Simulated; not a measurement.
# CH6AlCuN: results and run times by method

CH6AlCuN has 10 atoms, and is taken here with a charge of +1 and with spin multiplicity 1. A run at the r²SCAN-D4/def2-SVP level (107 basis functions) finished in 1.9 s, on 2 threads of an Intel Xeon Platinum 8259CL (Cascade Lake). Every run below took under ten seconds.

Neighbour distances include: Al–N 1.97 Å, C–N 1.27 Å, Cu–H 1.51 Å, Al–H 1.53 to 1.54 Å. No bond of normal length joins CH5AlN and CuH, which come within 1.96 Å. Single points, run with an electronic-structure code. Each run used 2 threads of an Intel Xeon Platinum 8259CL (Cascade Lake).
- r²SCAN-D4 (def2-SVP, 107 functions; no search from other starts): 1.9 s; energy −1978.66639 hartree, HOMO–LUMO gap 2.63 eV
- HF (STO-3G, 43 functions): 3.6 s; energy −1953.78724 hartree

No cost ratio is given, since the runs differ in settings.

The r²SCAN-D4/def2-SVP run was launched with `dft run input.yaml --threads 2 --pin off --max-ram 4350MiB --events-out events.jsonl --progress --plain --runs-dir runs`.

Each time is the wall time of a single run on a shared host, where other jobs can slow it. The times of the program are those of a development build of December 2026. Unless noted, its times include a search for a lower state from other starts. The results hold for the settings shown, and need not be converged.
